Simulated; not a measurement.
# Li2Sn3: results and run times by method

Li2Sn3 has 5 atoms, and is taken here with a charge of −1 and with spin multiplicity 2. A run at the CCSD(T)/def2-SVPD level (120 basis functions) took 88 s, on 4 threads of an Arm Neoverse V2, building on an earlier run.

Neighbour distances: Sn–Sn 2.77 to 2.90 Å, Li–Sn 2.71 to 2.87 Å, Li–Li 2.90 Å. Single points, computed with an electronic-structure code. Settings: unrestricted; no search from other starts; core potential; started from an earlier run. Hardware for each run: 4 threads of an Arm Neoverse V2.

| Method | Basis | Energy (hartree) | Correlation energy (hartree) | Wall time | Notes |
| --- | --- | --- | --- | --- | --- |
| PBE-D4 | def2-TZVPD (202 functions) | −658.07250 | – | 4.7 s | also forces |
| r²SCAN-D4 | def2-TZVPD (202 functions) | −658.34154 | – | 13 s |  |
| HF | def2-TZVPD (202 functions) | −655.07898 | – | 15 s |  |
| PBE0-D4 | def2-TZVPD (202 functions) | −658.09615 | – | 9.0 s |  |
| ωB97X-V | def2-TZVPD (202 functions) | −658.00133 | – | 30 s |  |
| PBE-QIDH | def2-TZVPD (202 functions) | −657.50307 | – | 17 s | 12 frozen orbitals |
| MP2 | def2-TZVPD (202 functions) | −656.12648 | −1.04748 | 11 s | 12 frozen orbitals |
| CCSD(T) | def2-SVPD (120 functions) | −655.43796 | −0.38585 | 88 s | 12 frozen orbitals |

No ratio to PBE-D4/def2-TZVPD is drawn for the higher levels, since the runs differ in settings. The highest filled level lies above zero in at least one run, where the extra charge is then held only by the finite basis. ⟨S²⟩ of the unrestricted determinant reaches 0.95, against 0.75 for a pure spin state.

The CCSD(T)/def2-SVPD run was launched with `dft run in.yaml --threads 4 --pin off --events-out ev --progress --plain --max-ram 4787MiB`.

Each time is the wall time of a single run on a host shared with other jobs, which makes it rough. The program was a development build of December 2026, and later builds may differ in speed. Results belong to these settings; their convergence is not shown here.
